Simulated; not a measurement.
Timings for CH4BOSb: LDA, CCSD(T) and more

CH4BOSb has 8 atoms, and is taken here as neutral and with spin multiplicity 1. A run at the CCSD(T)/def2-TZVPP level (199 basis functions) took 1.8 min, on 2 threads of an Arm Neoverse V2. Every run below took under five minutes.

Neighbour distances include: Sb–O 2.01 Å, C–Sb 2.65 Å, B–Sb 2.25 Å, C–O 1.43 Å. Single points, run with an electronic-structure code. Settings: core potential. Each run used 2 threads of an Arm Neoverse V2.

Method      Basis                       Energy (hartree)  Correlation energy (hartree)  HOMO–LUMO gap (eV)  Dipole (D)  Wall time  Notes
LDA         def2-TZVPP (199 functions)  −379.27821        –                             2.90                –           1.2 s
revPBE-D4   def2-TZVPP (199 functions)  −380.86511        –                             3.01                –           2.0 s
B97M-V      def2-TZVPP (199 functions)  −380.82907        –                             3.50                –           10 s
r²SCAN-D4   def2-TZVPP (199 functions)  −380.85571        –                             3.51                1.67        4.8 s      also forces
HSE06-D4    def2-TZVPP (199 functions)  −380.67518        –                             4.22                –           2.9 s
PBE0-D4     def2-TZVPP (199 functions)  −380.68490        –                             4.99                –           2.8 s
r²SCAN0-D4  def2-TZVPP (199 functions)  −380.80503        –                             5.31                –           5.5 s
PBE-QIDH    def2-TZVPP (199 functions)  −380.45557        –                             –                   –           6.0 s      7 frozen orbitals
MP2         def2-QZVPP (373 functions)  −380.13106        −1.12408                      –                   –           19 s       7 frozen orbitals
RPA@PBE     def2-TZVPP (199 functions)  −380.24773        −1.30565                      –                   –           7.5 s      7 frozen orbitals
CCSD(T)     def2-TZVPP (199 functions)  −379.89467        −0.89684                      –                   –           1.8 min    7 frozen orbitals

With matching settings and hardware, PBE-QIDH/def2-TZVPP took about 5.0 times as long as LDA/def2-TZVPP, RPA@PBE/def2-TZVPP about 6.3 times and CCSD(T)/def2-TZVPP about 90 times. No ratio to LDA/def2-TZVPP is drawn for r²SCAN-D4/def2-TZVPP or MP2/def2-QZVPP, since the runs differ in settings.

The CCSD(T)/def2-TZVPP run was launched with:
    dft run in.yaml --threads 2 --pin off --events-out ev --progress --plain --max-ram 4352MiB

Times are wall-clock times, each measured once on a shared host, where other jobs can slow it. The times of the program are those of a development build of December 2026. Unless noted, its times include a search for a lower state from other starts. The results hold for the settings shown, and need not be converged.
